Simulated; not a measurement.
# How long does r²SCAN take for YbPdCu4?

The system is a crystal of composition YbPdCu4. A relaxation of cell and atoms at the r²SCAN level (6 atoms, 8×8×8 k mesh) finished in 33 s, on 8 threads of an Arm Neoverse V2. Every run below took under a minute.

Starting cell: 6 atoms, space group F-43m, edges of 4.962 Å, angles of 60°, 14.40 Å³ per atom. Relaxations of cell and atoms, run with an electronic-structure code. Settings: an 8×8×8 k mesh; no spin polarisation.

| Method | Basis | Relaxed volume (Å³/atom) | Gap (eV) | Wall time | Hardware |
| --- | --- | --- | --- | --- | --- |
| PBE | PAW, 420 eV | 14.80 | none | 19 s | 8 threads, Arm Neoverse V1 |
| r²SCAN | PAW, 500 eV | 14.23 | none | 33 s | 8 threads, Arm Neoverse V2 |

No ratio is drawn from the two times, since the runs differ in hardware and settings.

The r²SCAN run was launched with `dft run input.yaml --threads 8 --pin off --max-ram 14336MiB --backend cpu --events-out ev --progress --plain --runs-dir out`.

Each time is the wall time of a single run on a host shared with other jobs, which makes it rough. The times of the program are those of a development build of December 2026. Results belong to these settings; their convergence is not shown here.
